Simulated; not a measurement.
# CuSe6: results and run times by method

CuSe6 has 7 atoms, and is taken here with a charge of −1 and with spin multiplicity 3, which need not be its ground state. A run at the PBE0-D4/def2-SVP level (223 basis functions) took 35 s, on 4 threads of an Arm Neoverse V2. Every run below took under a minute.

Neighbour distances: Se–Se 2.32 to 2.44 Å, Cu–Se 2.26 to 2.46 Å. Single points, computed with an electronic-structure code. Settings: def2-SVP (223 functions); unrestricted; no search from other starts. Hardware for each run: 4 threads of an Arm Neoverse V2.
- PBE-D4 (started from an earlier run): 17 s; energy −16045.70024 hartree
- LC-ωPBE (started from an earlier run): 30 s; energy −16045.81965 hartree
- PBE0-D4: 35 s; energy −16046.13368 hartree

No ratio to PBE-D4 is drawn for LC-ωPBE or PBE0-D4, because of different settings or a start from an earlier run. The highest filled level lies above zero in at least one run, where the extra charge is then held only by the finite basis.

The PBE0-D4 run was launched with `dft run in.yaml --threads 4 --pin off --events-out ev --progress --plain --max-ram 6963MiB`.

Times are wall-clock times, each measured once on a shared host, where other jobs can slow it. The times of the program are those of a development build of December 2026. The results hold for the settings shown, and need not be converged.
